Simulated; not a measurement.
# What PBE0 and CCSD(T) cost for C2H4NaSn

C2H4NaSn has 8 atoms, and is taken here as neutral and with spin multiplicity 2. A run at the CCSD(T)/def2-SVP level (89 basis functions) needed 38 s, on 2 threads of an Arm Neoverse V1. Every run below took under a minute.

Neighbour distances include: Na–Sn 3.00 Å, Sn–C 2.28 Å, Na–C 2.58 to 2.70 Å, C–C 1.37 Å. Single points, computed with an electronic-structure code. Settings: unrestricted; core potential. Each one ran with 2 threads of an Arm Neoverse V1.
- PBE0 (def2-TZVPD, 201 functions; also forces): 16 s; energy −455.01030 hartree, dipole 6.50 D
- MP2 (def2-TZVPP, 200 functions; 7 frozen orbitals): 23 s; energy −454.07758 hartree, correlation energy −0.81008 hartree
- CCSD(T) (def2-SVP, 89 functions; 7 frozen orbitals): 38 s; energy −453.54447 hartree, correlation energy −0.42974 hartree

No ratio to PBE0/def2-TZVPD is drawn for MP2/def2-TZVPP or CCSD(T)/def2-SVP, since the runs differ in settings.

The CCSD(T)/def2-SVP run was launched with `dft run input.yaml --threads 2 --pin off --max-ram 4350MiB --events-out events.jsonl --progress --plain --runs-dir runs`.

Times are wall-clock times, each measured once on a host shared with other jobs, which makes it rough. The program was a development build of December 2026, and later builds may differ in speed. Unless noted, its times include a search for a lower state from other starts. The results hold for the settings shown, and need not be converged.
